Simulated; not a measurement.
# C4H6OS at 8 levels of theory: results, times and hardware

C4H6OS (SMILES C=C(C)C(O)=S) has 12 atoms, and is taken here as neutral and with spin multiplicity 1. A run at the CCSD(T)/def2-TZVPP level (281 basis functions) needed 2.6 min, on 4 threads of an Intel Xeon Platinum 8488C (Sapphire Rapids).

Neighbour distances include: C–S 1.63 Å, C–O 1.33 Å, C–C 1.34 to 1.49 Å, O–H 0.97 Å. Single points, computed with an electronic-structure code. Each one ran with 4 threads of an Intel Xeon Platinum 8488C (Sapphire Rapids).

| Method | Basis | Energy (hartree) | Correlation energy (hartree) | HOMO–LUMO gap (eV) | Dipole (D) | Wall time | Notes |
| --- | --- | --- | --- | --- | --- | --- | --- |
| PBE-D4 | def2-TZVPP (281 functions) | −629.09523 | – | 2.48 | 1.81 | 2.1 s | also forces |
| r²SCAN-D4 | def2-TZVPP (281 functions) | −629.38553 | – | 2.79 | 1.96 | 3.6 s | also forces |
| B3LYP-D4 | def2-TZVPP (281 functions) | −629.57838 | – | 4.10 | 1.87 | 4.2 s | also forces |
| PBE0-D4 | def2-TZVPP (281 functions) | −629.13821 | – | 4.53 | – | 2.6 s |  |
| ωB97X-V | def2-TZVPP (281 functions) | −629.40408 | – | 8.99 | – | 6.5 s |  |
| B2PLYP | def2-TZVPP (281 functions) | −629.22188 | – | – | – | 6.5 s | 10 frozen orbitals |
| MP2 | def2-QZVPP (535 functions) | −628.59792 | −1.13731 | – | – | 30 s | 10 frozen orbitals |
| CCSD(T) | def2-TZVPP (281 functions) | −628.59270 | −1.15343 | – | – | 2.6 min | 10 frozen orbitals |

On like hardware and at like settings, r²SCAN-D4/def2-TZVPP took about 1.7 times as long as PBE-D4/def2-TZVPP, and B3LYP-D4/def2-TZVPP about 2.0 times. No ratio to PBE-D4/def2-TZVPP is drawn for the other higher levels, since the runs differ in settings.

The CCSD(T)/def2-TZVPP run was launched with `dft run in.yaml --threads 4 --pin off --events-out ev --progress --plain --max-ram 10444MiB`.

Times are wall-clock times, each measured once on a shared host, where other jobs can slow it. The program was a development build of December 2026, and later builds may differ in speed. Unless noted, its times include a search for a lower state from other starts. The results hold for the settings shown, and need not be converged.
